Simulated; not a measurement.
# CH3BeITe: results and run times by method

CH3BeITe has 7 atoms, and is taken here as neutral and with spin multiplicity 1. A run at the r²SCAN-D4/def2-SVP level (90 basis functions) took 7.8 s, on 1 thread of an AMD EPYC (Zen 3).

Neighbour distances include: C–Te 2.27 Å, Be–Te 2.17 Å, Be–C 1.70 Å, I–H 1.59 Å. No bond of normal length joins CH2BeTe and HI, which come within 2.17 Å. Single points, computed with an electronic-structure code. Hardware for each run: 1 thread of an AMD EPYC (Zen 3).

| Method | Basis | Energy (hartree) | Wall time | Notes |
| --- | --- | --- | --- | --- |
| r²SCAN-D4 | def2-SVP (90 functions) | −620.46090 | 7.8 s | no search from other starts; core potential |
| HF | STO-3G (67 functions) | −13451.34792 | 4.5 s |  |

No cost ratio is given, since the runs differ in settings. A busy host probably lengthened the run of r²SCAN-D4/def2-SVP.

The r²SCAN-D4/def2-SVP run was launched with `dft run input.yaml --threads 1 --pin off --max-ram 2610MiB --events-out events.jsonl --progress --plain --runs-dir runs`.

Times are wall-clock times, each measured once on a host shared with other jobs, which makes it rough. The times of the program are those of a development build of December 2026. Unless noted, its times include a search for a lower state from other starts. The results hold for the settings shown, and need not be converged.
